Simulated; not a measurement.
# ZrSnTe3 at 2 levels of theory: results, times and hardware

The system is a crystal of composition ZrSnTe3. A relaxation of cell and atoms at the r²SCAN+rVV10 level (10 atoms, 6×6×4 k mesh) took 3.8 min, on 4 threads of an Arm Neoverse V1. Every run below took under five minutes.

Starting cell: 10 atoms, space group P6_3/mmc, edges of 8.265, 8.265 and 5.068 Å, angles of 90°, 90° and 120°, 29.98 Å³ per atom. Relaxation of cell and atoms, computed with an electronic-structure code. Settings: plane waves to 500 eV with PAW; a 6×6×4 k mesh; no spin polarisation. r²SCAN+rVV10 took 3.8 min on 4 threads of an Arm Neoverse V1. Result: relaxed volume 32.20 Å³/atom, no gap.

Starting cell: 10 atoms, space group P6_3/mmc, edges of 7.603, 7.603 and 6.773 Å, angles of 90°, 90° and 120°, 33.91 Å³ per atom. Relaxation of cell and atoms, computed with an electronic-structure code. Settings: plane waves to 420 eV with PAW; a 6×6×6 k mesh; no spin polarisation. PBEsol took 2.5 min on 4 threads of an Arm Neoverse V1. Result: relaxed volume 29.98 Å³/atom, no gap.

The r²SCAN+rVV10 run was launched with `dft run input.yaml --threads 4 --pin off --max-ram 4608MiB --backend cpu --events-out ev --progress --plain --runs-dir out`.

Times are wall-clock times, each measured once on a shared host, where other jobs can slow it. The times of the program are those of a development build of December 2026. The results hold for the settings shown, and need not be converged.
